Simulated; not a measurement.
# Cu16Cl at 3 levels of theory: results, times and hardware

The system is a slab of composition Cu16Cl. A run at the r²SCAN level (17 atoms, 6×6×1 k mesh) finished in 60 s, on 4 threads of an Intel Xeon 6975P-C (Granite Rapids). Every run below took under five minutes.

Cell: 17 atoms, edges of 5.105, 5.105 and 22.753 Å, angles of 90°, 90° and 60°. Single points with forces, computed with an electronic-structure code. Settings: a 6×6×1 k mesh; no spin polarisation.

| Method | Basis | Gap (eV) | Largest force (eV/Å) | Wall time | Hardware |
| --- | --- | --- | --- | --- | --- |
| PBE | PAW, 420 eV | none | 0.247 | 30 s | 4 threads, Intel Xeon 6975P-C (Granite Rapids) |
| RPBE | PAW, 420 eV | none | 0.486 | 30 s | 4 threads, Intel Xeon 6975P-C (Granite Rapids) |
| r²SCAN | PAW, 500 eV | none | 0.244 | 60 s | 4 threads, Intel Xeon 6975P-C (Granite Rapids) |
| r²SCAN | PAW, 500 eV | none | 0.244 | 9.8 s | 1 × NVIDIA H100 + 2 threads, AMD EPYC 7R13 (Zen 3) |

No ratio to PBE is drawn for r²SCAN (CPU) or r²SCAN (GPU), since the runs differ in hardware or settings.

The r²SCAN (CPU) run was launched with `dft run input.yaml --threads 4 --pin off --max-ram 8192MiB --backend cpu --events-out ev --progress --plain --runs-dir out`.

Each time is the wall time of a single run on a host shared with other jobs, which makes it rough. Other jobs may have used the GPU too. The program was a development build of December 2026, and later builds may differ in speed. The results hold for the settings shown, and need not be converged.
